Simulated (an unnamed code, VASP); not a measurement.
Timings for CrGe2N4: PBE, HSE06 and more

The system is a slab of composition CrGe2N4. A run at the HSE06 level (7 atoms, 6×6×1 k mesh) took 2.0 min in the unnamed code, on 4 threads of an Arm Neoverse V2.

Cell: 7 atoms, edges of 2.940, 2.940 and 39.203 Å, angles of 90°, 90° and 120°. Single points with forces, stress and bands on a path, computed with the unnamed code. Settings: no spin polarisation. Hardware for each run: 4 threads of an Arm Neoverse V2.

Method  Basis        k mesh   Gap (eV)  Largest force (eV/Å)  Wall time
PBE     PAW, 420 eV  12×12×1  0.12      0.491                 9.9 s
r²SCAN  PAW, 500 eV  12×12×1  0.11      0.002                 15 s
HSE06   PAW, 420 eV  6×6×1    0.41      0.359                 2.0 min

No ratio to PBE is drawn for r²SCAN or HSE06, since the runs differ in settings.

The cell is the same as above. Single points with forces and stress, computed with VASP 6.6.1.

Method   Basis                         k mesh   Gap (eV)  Largest force (eV/Å)  Hardware                                                 Notes
PBE+SOC  PAW (Cr_pv, Ge_d, N), 520 eV  12×12×1  –         0.437                 4 MPI ranks, Intel Xeon Platinum 8259CL (Cascade Lake)   noncollinear spin; also populations
r²SCAN   PAW (Cr_pv, Ge_d, N), 580 eV  12×12×1  0.12      0.056                 1 MPI rank, Intel Xeon                                   no spin polarisation
HSE06    PAW (Cr_pv, Ge_d, N), 520 eV  6×6×1    0.41      0.324                 4 MPI ranks, Intel Xeon Platinum 8559C (Emerald Rapids)  no spin polarisation

Another structure of this composition, at the start: 7 atoms, edges of 2.964, 2.964 and 39.203 Å, angles of 90°, 90° and 120°. Relaxation of the atoms and part of the cell, run with the unnamed code. Settings: plane waves to 500 eV with PAW; a 12×12×1 k mesh; no spin polarisation. r²SCAN took 63 s on 4 threads of an Arm Neoverse V2. Result: gap 0.11 eV.

The HSE06 (unnamed code) run was launched with:
    dft run input.yaml --threads 4 --pin off --max-ram 5529MiB --backend cpu --events-out ev --progress --plain --runs-dir out

Each time is the wall time of a single run on a shared host, where other jobs can slow it. The unnamed code was a development build of December 2026, and later builds may differ in speed. Gaps lie between the cell's highest filled and lowest empty level on the k mesh. Results belong to these settings; their convergence is not shown here.
